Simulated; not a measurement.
# How long does PBE0 take for LaH3O3?

LaH3O3 has 7 atoms, and is taken here with a charge of +1 and with spin multiplicity 2. A run at the PBE0-D4/def2-TZVP level (151 basis functions) finished in 2.2 s, on 4 threads of an Arm Neoverse V2, building on an earlier run. Every run below took under ten seconds.

Neighbour distances: La–O 2.16 to 2.51 Å, O–O 1.48 Å, La–H 2.17 Å, O–H 0.96 to 0.97 Å. Single points, run with an electronic-structure code. Settings: def2-TZVP (151 functions); unrestricted; no search from other starts; core potential; started from an earlier run. Each run used 4 threads of an Arm Neoverse V2.
- PBE-D4: 2.4 s; energy −258.65252 hartree
- r²SCAN-D4: 4.8 s; energy −258.76355 hartree
- PBE0-D4: 2.2 s; energy −258.60632 hartree

No ratio to PBE-D4 is drawn for r²SCAN-D4 or PBE0-D4, because of a start from an earlier run.

The PBE0-D4 run was launched with `dft run in.yaml --threads 4 --pin off --events-out ev --progress --plain --max-ram 3916MiB`.

Times are wall-clock times, each measured once on a host shared with other jobs, which makes it rough. The program was a development build of December 2026, and later builds may differ in speed. The results hold for the settings shown, and need not be converged.
